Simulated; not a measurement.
# Cs2HfF6 at 2 levels of theory: results, times and hardware

The system is a crystal of composition Cs2HfF6. A relaxation of cell and atoms at the r²SCAN+rVV10 level (9 atoms, 8×8×8 k mesh) needed 5.8 min, on 4 threads of an Arm Neoverse V1. Every run below took under ten minutes.

Starting cell: 9 atoms, space group I4/mmm, edges of 13.228 Å, angles of 161.6°, 161.6° and 26.1°, 25.55 Å³ per atom. Relaxation of cell and atoms, run with an electronic-structure code. Settings: plane waves to 500 eV with PAW; an 8×8×8 k mesh; no spin polarisation. r²SCAN+rVV10 took 5.8 min on 4 threads of an Arm Neoverse V1. Result: relaxed volume 20.96 Å³/atom, no gap.

Starting cell: 9 atoms, space group I4/mmm, edges of 6.251 Å, angles of 119.4°, 119.4° and 91°, 19.35 Å³ per atom. Relaxation of cell and atoms, run with an electronic-structure code. Further output: fields on a grid. Settings: plane waves to 420 eV with PAW; a 6×6×6 k mesh; no spin polarisation. PBEsol took 48 s on 4 threads of an Arm Neoverse V2. Result: relaxed volume 21.57 Å³/atom, gap 7.34 eV.

The r²SCAN+rVV10 run was launched with `dft run input.yaml --threads 4 --pin off --max-ram 4608MiB --backend cpu --events-out ev --progress --plain --runs-dir out`.

Times are wall-clock times, each measured once on a host shared with other jobs, which makes it rough. The times of the program are those of a development build of December 2026. Gaps are read on the k mesh, which can miss the band edges. The results hold for the settings shown, and need not be converged.
